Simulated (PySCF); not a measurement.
What ωB97X-D and PBE0 cost for C4H13OPSi2

C4H13OPSi2 (SMILES OCP1CC([SiH3])C1[SiH3]) has 21 atoms, and is taken here as neutral and with spin multiplicity 1. An NMR calculation at the PBE0/pcSseg-1 level (222 basis functions) took 30 s in PySCF, on 1 thread of an AMD EPYC 9R14 (Zen 4). Every run below took under a minute.

Neighbour distances include: C–P 1.87 to 1.89 Å, Si–C 1.88 to 1.89 Å, C–O 1.40 Å, C–C 1.55 to 1.56 Å. NMR calculations, run with PySCF 2.14.0 (with in-house routines). Settings: pcSseg-1 (222 functions); density fitting. Each run used 1 thread of an AMD EPYC 9R14 (Zen 4).

Method   Mean C shielding (ppm)  Mean H shielding (ppm)  HOMO–LUMO gap (eV)  Wall time  Notes
PBE0     154.3                   28.12                   6.62                30 s       continuum solvent, tetrahydrofuran
ωB97X-D  155.6                   28.41                   10.12               40 s

No cost ratio is given, since the runs differ in settings.

Times are wall-clock times, each measured once on a host shared with other jobs, which makes it rough. The results hold for the settings shown, and need not be converged.
